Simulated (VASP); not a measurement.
Timings for Mg4AsF7: PBEsol and r²SCAN

The system is a supercell of composition Mg4AsF7 with a charge of −1 per cell. A run at the r²SCAN level (12 atoms, 2×2×2 shifted k mesh) finished in 2.8 min in VASP, with 1 MPI rank on an Intel Xeon Platinum 8488C (Sapphire Rapids). Every run below took under five minutes.

Cell: 12 atoms, edges of 4.639, 4.639 and 6.125 Å, angles of 90°, 10.98 Å³ per atom. Single points with forces, stress and populations, computed with VASP 6.6.1. Settings: a 2×2×2 shifted k mesh; spin-polarised.

Method  Basis                    Largest force (eV/Å)  Net moment (μB)  Wall time  Hardware                                                 Notes
PBEsol  PAW (As, F, Mg), 520 eV  9.308                 1.00             92 s       1 MPI rank, Intel Xeon Platinum 8481C (Sapphire Rapids)
r²SCAN  PAW (As, F, Mg), 580 eV  9.494                 1.00             2.8 min    1 MPI rank, Intel Xeon Platinum 8488C (Sapphire Rapids)  also fields on a grid

No ratio is drawn from the two times, since the runs differ in hardware and settings. The forces show that the atoms are well away from equilibrium. The time of r²SCAN includes a first step with PBE, which took 60 s.

Each step of the r²SCAN run was launched with:
    mpirun -np 1 vasp_std > vasp.out

Each time is the wall time of a single run on a host shared with other jobs, which makes it rough. Results belong to these settings; their convergence is not shown here.
